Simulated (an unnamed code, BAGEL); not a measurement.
# What HF and PBE0 cost for CH4BCl

CH4BCl has 7 atoms, and is taken here with a charge of −1 and with spin multiplicity 2. A run at the PBE0/def2-TZVPD level (156 basis functions) took 5.7 s in the unnamed code, on 1 thread of an Intel Xeon Platinum 8259CL (Cascade Lake).

Neighbour distances: B–Cl 1.75 Å, B–C 1.55 Å, C–H 1.10 Å, B–H 1.21 Å. Single point, computed with the unnamed code. Settings: def2-TZVPD (156 functions); unrestricted; no search from other starts. PBE0 took 5.7 s on 1 thread of an Intel Xeon Platinum 8259CL (Cascade Lake). Result: energy −525.37328 hartree.

Another geometry was used too. Neighbour distances: B–Cl 1.75 Å, B–C 1.55 Å, C–H 1.09 to 1.10 Å, B–H 1.19 Å. Single point, computed with BAGEL 1.2.2. Settings: 6-311+G** (98 functions); unrestricted; density fitting with qzvpp-jkfit. HF took 2.7 s on 1 thread of an Arm Neoverse V1. Result: energy −524.39347 hartree.

The PBE0/def2-TZVPD run was launched with `dft run input.yaml --threads 1 --pin off --max-ram 2610MiB --events-out events.jsonl --progress --plain --runs-dir runs`.

Each time is the wall time of a single run on a host shared with other jobs, which makes it rough. The times of the unnamed code are those of a development build of December 2026. Results belong to these settings; their convergence is not shown here.
